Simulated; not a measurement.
# GeSi2H3Cl: results and run times by method

GeSi2H3Cl (SMILES [SiH3][Si]#[Ge][Cl]) has 7 atoms, and is taken here as neutral and with spin multiplicity 1. A run at the r²SCAN-D4/def2-SVP level (101 basis functions) finished in 1.6 s, on 1 thread of an Intel Xeon 6975P-C (Granite Rapids). Every run below took under ten seconds.

Neighbour distances: Ge–Cl 2.22 Å, Ge–Si 2.29 Å, Si–Si 2.31 Å, Si–H 1.47 to 1.48 Å. Single points, run with an electronic-structure code. Each one ran with 1 thread of an Intel Xeon 6975P-C (Granite Rapids).

| Method | Basis | Energy (hartree) | HOMO–LUMO gap (eV) | Wall time | Notes |
| --- | --- | --- | --- | --- | --- |
| r²SCAN-D4 | def2-SVP (101 functions) | −3117.26982 | 0.66 | 1.6 s | no search from other starts |
| HF | STO-3G (48 functions) | −3079.20133 | – | 0.36 s |  |

No ratio is drawn from the two times, since the runs differ in settings.

The r²SCAN-D4/def2-SVP run was launched with `dft run input.yaml --threads 1 --pin off --max-ram 2610MiB --events-out events.jsonl --progress --plain --runs-dir runs`.

Each time is the wall time of a single run on a host shared with other jobs, which makes it rough. The program was a development build of December 2026, and later builds may differ in speed. Unless noted, its times include a search for a lower state from other starts. Results belong to these settings; their convergence is not shown here.
